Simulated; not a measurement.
What PBE and CCSD(T) cost for C2H6BFO

C2H6BFO has 11 atoms, and is taken here as neutral and with spin multiplicity 1. A run at the CCSD(T)/def2-TZVPP level (239 basis functions) needed 2.0 min, on 4 threads of an Arm Neoverse V2. Every run below took under five minutes.

Neighbour distances: B–F 1.28 Å, B–O 1.21 Å, C–C 1.52 Å, C–H 1.09 Å. No bond of normal length joins BOF and C2H6, which come within 2.88 Å. The geometry need not be a minimum. Single points, computed with an electronic-structure code. Hardware for each run: 4 threads of an Arm Neoverse V2.

Method     Basis                       Energy (hartree)  Correlation energy (hartree)  HOMO–LUMO gap (eV)  Wall time  Notes
LDA        def2-TZVPP (239 functions)  −277.72201        –                             –                   1.0 s
PBE-D4     def2-TZVPP (239 functions)  −279.62117        –                             –                   1.6 s
B97M-V     def2-TZVPP (239 functions)  −279.90312        –                             –                   6.5 s
r²SCAN-D4  def2-TZVPP (239 functions)  −279.80107        –                             –                   2.8 s
HF         STO-3G (31 functions)       −274.63261        –                             –                   0.10 s
B3LYP-D4   def2-TZVPP (239 functions)  −279.97157        –                             –                   1.9 s
PBE0-D4    def2-TZVPP (239 functions)  −279.63673        –                             9.32                2.3 s
ωB97M-V    def2-TZVPP (239 functions)  −279.84070        –                             –                   5.5 s
B2PLYP     def2-TZVPP (239 functions)  −279.74964        –                             –                   3.9 s      5 frozen orbitals
MP2        def2-QZVPP (465 functions)  −279.45055        −1.01045                      –                   17 s       5 frozen orbitals
RPA@PBE    def2-TZVPP (239 functions)  −279.86953        −1.49519                      –                   4.1 s      5 frozen orbitals
CCSD(T)    def2-TZVPP (239 functions)  −279.42812        −1.00165                      –                   2.0 min    5 frozen orbitals

At the same numerical settings on the same kind of machine, B2PLYP/def2-TZVPP took about 2.3 times as long as PBE-D4/def2-TZVPP, RPA@PBE/def2-TZVPP about 2.5 times and CCSD(T)/def2-TZVPP about 72 times. No ratio to PBE-D4/def2-TZVPP is drawn for MP2/def2-QZVPP, since the runs differ in settings.

The CCSD(T)/def2-TZVPP run was launched with:
    dft run in.yaml --threads 4 --pin off --events-out ev --progress --plain --max-ram 9574MiB

Each time is the wall time of a single run on a shared host, where other jobs can slow it. The times of the program are those of a development build of December 2026. Unless noted, its times include a search for a lower state from other starts. Results belong to these settings; their convergence is not shown here.
